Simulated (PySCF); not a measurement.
# C7H11B: results and run times by method

C7H11B (SMILES CC#CBCC=CC) has 19 atoms, and is taken here as neutral and with spin multiplicity 1. A TDDFT calculation at the PBE0/def2-SVPD level (248 basis functions) needed 33 s in PySCF, on 1 thread of an AMD EPYC 9R14 (Zen 4). Every run below took under a minute.

Neighbour distances: C–C 1.21 to 1.49 Å, B–C 1.50 to 1.59 Å, C–H 1.08 to 1.10 Å, B–H 1.17 Å. TDDFT calculations with polarisability, computed with PySCF 2.14.0 (with in-house routines). Settings: def2-SVPD (248 functions); density fitting. Each run used 1 thread of an AMD EPYC 9R14 (Zen 4).
- revPBE (1 singlet and 5 triplets; Tamm–Dancoff): 33 s; lowest singlet excitation 3.05 eV, HOMO–LUMO gap 3.01 eV
- PBE0 (6 singlets and 2 triplets; also fields on a grid): 33 s; lowest singlet excitation 3.77 eV, HOMO–LUMO gap 5.01 eV

No cost ratio is given, since the runs differ in settings.

Each time is the wall time of a single run on a shared host, where other jobs can slow it. The results hold for the settings shown, and need not be converged.
